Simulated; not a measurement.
# The cost of calculations on KVF3

The system is a periodic cell of composition KVF3. A run at the r²SCAN level (10 atoms, 6×6×6 k mesh) took 4.4 min, on 1 thread of an Intel Xeon 6975P-C (Granite Rapids). Every run below took under five minutes.

Cell: 10 atoms, edges of 5.892, 5.892 and 4.189 Å, angles of 90°, 14.54 Å³ per atom. Single points with populations, computed with an electronic-structure code. Settings: a 6×6×6 k mesh; spin-polarised. Hardware for each run: 1 thread of an Intel Xeon 6975P-C (Granite Rapids).

| Method | Basis | Gap (eV) | Pressure (GPa) | Wall time | Notes |
| --- | --- | --- | --- | --- | --- |
| PBE | PAW, 420 eV | 1.14 | – | 25 s | started from an earlier run; also analysis of states |
| r²SCAN | PAW, 500 eV | 2.03 | −2.8 | 4.4 min | also forces, stress, bands on a path, DOS, Bader charges and fields on a grid |

No cost ratio is given, since the runs differ in settings.

The r²SCAN run was launched with `dft run input.yaml --threads 1 --pin off --max-ram 2560MiB --backend cpu --events-out ev --progress --plain --runs-dir out`.

Times are wall-clock times, each measured once on a host shared with other jobs, which makes it rough. The times of the program are those of a development build of December 2026. With spin, its times can include a search for a lower state. Gaps are read on the k mesh, which can miss the band edges. Some runs may not have reached the lowest state. Results belong to these settings; their convergence is not shown here.
